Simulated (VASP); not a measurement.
# LiZn2P2: results and run times by method

The system is a crystal of composition LiZn2P2. A run at the HSE06 level (5 atoms, 3×3×2 k mesh) finished in 11 min in VASP, with 1 MPI rank on an AMD EPYC (Zen 5).

Cell: 5 atoms, space group P-3m1, edges of 3.802, 3.802 and 6.404 Å, angles of 90°, 90° and 120°, 16.03 Å³ per atom. Single points with forces and stress, computed with VASP 6.6.1. Settings: no spin polarisation.

| Method | Basis | k mesh | Gap (eV) | Pressure (GPa) | Largest force (eV/Å) | Wall time | Hardware |
| --- | --- | --- | --- | --- | --- | --- | --- |
| PBE | PAW (Li_sv, P, Zn), 520 eV | 10×10×5 | none | – | 1.254 | 3.0 min | 1 MPI rank, Intel Xeon Platinum 8259CL (Cascade Lake) |
| HSE06 | PAW (Li_sv, P, Zn), 650 eV | 3×3×2 | none | 8.8 | 1.418 | 11 min | 1 MPI rank, AMD EPYC (Zen 5) |

No ratio is drawn from the two times, since the runs differ in hardware and settings. The forces show that the atoms are well away from equilibrium. The time of HSE06 includes a first step with PBE, which took 16 s.

Each step of the HSE06 run was launched with `mpirun -np 1 vasp_std > vasp.out`.

Times are wall-clock times, each measured once on a shared host, where other jobs can slow it. The 3×3×2 mesh is coarse, and a denser one would cost more. The results hold for the settings shown, and need not be converged.
